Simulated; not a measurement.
# The cost of calculations on Si2H3F2

Si2H3F2 (SMILES F[SiH](F)[SiH2]) has 7 atoms, and is taken here as neutral and with spin multiplicity 2. A run at the CCSD(T)/def2-QZVPP level (344 basis functions) took 20 s, on one NVIDIA H100 GPU and 2 threads of an AMD EPYC 7R13 (Zen 3).

Neighbour distances: Si–Si 2.32 Å, Si–F 1.59 Å, Si–H 1.48 to 1.49 Å. Single points, run with an electronic-structure code. Settings: unrestricted.

| Method | Basis | Energy (hartree) | Correlation energy (hartree) | Dipole (D) | Wall time | Hardware | Notes |
| --- | --- | --- | --- | --- | --- | --- | --- |
| LDA | def2-TZVPP (188 functions) | −777.05209 | – | – | 2.7 s | 2 threads, AMD EPYC 7R13 (Zen 3) |  |
| revPBE-D4 | def2-TZVPP (188 functions) | −780.48401 | – | – | 4.5 s | 2 threads, AMD EPYC 7R13 (Zen 3) |  |
| B97M-V | def2-TZVPP (188 functions) | −780.44233 | – | – | 10 s | 2 threads, AMD EPYC 7R13 (Zen 3) |  |
| r²SCAN-D4 | def2-TZVPP (188 functions) | −780.53303 | – | 1.61 | 7.5 s | 2 threads, AMD EPYC 7R13 (Zen 3) | also forces |
| HSE06-D4 | def2-TZVPP (188 functions) | −780.21006 | – | – | 4.1 s | 2 threads, AMD EPYC 7R13 (Zen 3) |  |
| LC-ωPBE | def2-TZVPP (188 functions) | −780.37258 | – | – | 3.6 s | 2 threads, AMD EPYC 7R13 (Zen 3) |  |
| PBE0-D4 | def2-TZVPP (188 functions) | −780.23169 | – | – | 3.7 s | 2 threads, AMD EPYC 7R13 (Zen 3) |  |
| PBE-QIDH | def2-TZVPP (188 functions) | −780.03461 | – | – | 5.5 s | 2 threads, AMD EPYC 7R13 (Zen 3) | 12 frozen orbitals |
| RPA@PBE | def2-TZVPP (188 functions) | −779.81255 | −1.17319 | – | 10 s | 2 threads, AMD EPYC 7R13 (Zen 3) | 12 frozen orbitals |
| CCSD(T) | ANO-RCC-VTZP (170 functions) | −780.87103 | −0.77783 | – | 35 s | 1 × NVIDIA H100 + 2 threads, AMD EPYC 7R13 (Zen 3) | 12 frozen orbitals |
| CCSD(T) | def2-QZVPP (344 functions) | −779.56395 | −0.83606 | – | 20 s | 1 × NVIDIA H100 + 2 threads, AMD EPYC 7R13 (Zen 3) | 12 frozen orbitals |

No ratio to LDA/def2-TZVPP is drawn for the higher levels, because of different hardware or settings or searches for a lower state. A busy host probably lengthened several of these runs.

The CCSD(T)/def2-QZVPP run was launched with `dft run in.yaml --threads 2 --pin off --events-out ev --progress --plain --max-ram 22528MiB --backend cuda --devices 0, --max-vram 18GiB`.

Times are wall-clock times, each measured once on a host shared with other jobs, which makes it rough. Other jobs may have used the GPU too. The program was a development build of December 2026, and later builds may differ in speed. Unless noted, its times include a search for a lower state from other starts. The results hold for the settings shown, and need not be converged.
